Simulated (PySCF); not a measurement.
# Timings for C5H14As2: PBE0 and B3LYP

C5H14As2 (SMILES CCCC([AsH2])C[AsH2]) has 21 atoms, and is taken here as neutral and with spin multiplicity 1. An NMR calculation at the B3LYP/pcSseg-1 level (237 basis functions) took 2.7 min in PySCF, on 1 thread of an Intel Xeon at 2.5 GHz. Every run below took under five minutes.

Neighbour distances: C–As 2.00 Å, C–C 1.52 to 1.53 Å, As–H 1.53 Å, C–H 1.10 to 1.11 Å. NMR calculations, computed with PySCF 2.14.0 (with in-house routines). Settings: pcSseg-1 (237 functions); density fitting. Each one ran with 1 thread of an Intel Xeon at 2.5 GHz.

| Method | Mean C shielding (ppm) | Mean H shielding (ppm) | HOMO–LUMO gap (eV) | Wall time | Notes |
| --- | --- | --- | --- | --- | --- |
| B3LYP | 150.6 | 29.51 | 6.58 | 2.7 min |  |
| PBE0 | 157.7 | 29.33 | 7.14 | 2.5 min | continuum solvent, water |

No ratio is drawn from the two times, since the runs differ in settings.

Each time is the wall time of a single run on a host shared with other jobs, which makes it rough. The results hold for the settings shown, and need not be converged.
